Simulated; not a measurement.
# The cost of calculations on CH3AlOS

CH3AlOS has 7 atoms, and is taken here as neutral and with spin multiplicity 1. A run at the CCSD(T)/def2-TZVPP level (188 basis functions) finished in 44 s, on 2 threads of an Arm Neoverse V2. Every run below took under a minute.

Neighbour distances include: Al–S 2.33 Å, C–S 1.80 Å, Al–O 2.16 Å, C–O 1.44 Å. Single points, computed with an electronic-structure code. Settings: def2-TZVPP (188 functions). Each run used 2 threads of an Arm Neoverse V2.

| Method | Energy (hartree) | Correlation energy (hartree) | HOMO–LUMO gap (eV) | Wall time | Notes |
| --- | --- | --- | --- | --- | --- |
| PBE-D4 | −755.40625 | – | – | 2.2 s |  |
| r²SCAN-D4 | −755.71785 | – | – | 4.8 s |  |
| B3LYP-D4 | −755.88700 | – | – | 2.5 s |  |
| PBE0-D4 | −755.46162 | – | 4.61 | 3.0 s |  |
| ωB97M-V | −755.76335 | – | – | 10 s |  |
| CCSD(T) | −754.71272 | −0.70808 | – | 44 s | 12 frozen orbitals |

With matching settings and hardware, r²SCAN-D4 took about 2.2 times as long as PBE-D4, ωB97M-V about 4.5 times and CCSD(T) about 20 times.

The CCSD(T) run was launched with `dft run in.yaml --threads 2 --pin off --events-out ev --progress --plain --max-ram 4352MiB`.

Each time is the wall time of a single run on a host shared with other jobs, which makes it rough. The times of the program are those of a development build of December 2026. Unless noted, its times include a search for a lower state from other starts. The results hold for the settings shown, and need not be converged.
